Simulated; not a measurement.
# Li9: results and run times by method

Li9 has 9 atoms, and is taken here with a charge of −1 and with spin multiplicity 3, which need not be its ground state. A run at the PBE0/def2-TZVPD level (153 basis functions) needed 23 s, on 2 threads of an Arm Neoverse V2. Every run below took under a minute.

Neighbour distances: Li–Li 2.85 to 3.19 Å. Single points, run with an electronic-structure code. Settings: def2-TZVPD (153 functions); unrestricted; no search from other starts. Each one ran with 2 threads of an Arm Neoverse V2.
- PBE (started from an earlier run): 14 s; energy −67.49416 hartree
- r²SCAN (started from an earlier run): 37 s; energy −67.64182 hartree
- PBE0: 23 s; energy −67.52502 hartree

No ratio to PBE is drawn for r²SCAN or PBE0, because of different settings or a start from an earlier run. The highest filled level lies above zero in at least one run, where the extra charge is then held only by the finite basis. ⟨S²⟩ of the unrestricted determinant reaches 2.36, against 2.00 for a pure spin state.

The PBE0 run was launched with `dft run in.yaml --threads 2 --pin off --events-out ev --progress --plain --max-ram 4352MiB`.

Each time is the wall time of a single run on a shared host, where other jobs can slow it. The times of the program are those of a development build of December 2026. Results belong to these settings; their convergence is not shown here.
